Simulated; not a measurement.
# What HF and r²SCAN cost for C2H3ClF2Si

C2H3ClF2Si has 9 atoms, and is taken here as neutral and with spin multiplicity 1. A run at the r²SCAN-D4/def2-SVP level (107 basis functions) finished in 0.97 s, on 2 threads of an Intel Xeon 6975P-C (Granite Rapids). Every run below took under ten seconds.

Neighbour distances: C–Cl 1.73 Å, Si–F 1.62 Å, C–C 1.32 Å, C–H 1.08 Å. No bond of normal length joins C2H3Cl and SiF2, which come within 2.77 Å. Single points, run with an electronic-structure code. Hardware for each run: 2 threads of an Intel Xeon 6975P-C (Granite Rapids).

| Method | Basis | Energy (hartree) | HOMO–LUMO gap (eV) | Wall time | Notes |
| --- | --- | --- | --- | --- | --- |
| r²SCAN-D4 | def2-SVP (107 functions) | −1026.80676 | 4.57 | 0.97 s | no search from other starts |
| HF | STO-3G (41 functions) | −1012.76656 | – | 0.14 s |  |

No ratio is drawn from the two times, since the runs differ in settings.

The r²SCAN-D4/def2-SVP run was launched with `dft run input.yaml --threads 2 --pin off --max-ram 4350MiB --events-out events.jsonl --progress --plain --runs-dir runs`.

Each time is the wall time of a single run on a shared host, where other jobs can slow it. The times of the program are those of a development build of December 2026. Unless noted, its times include a search for a lower state from other starts. Results belong to these settings; their convergence is not shown here.
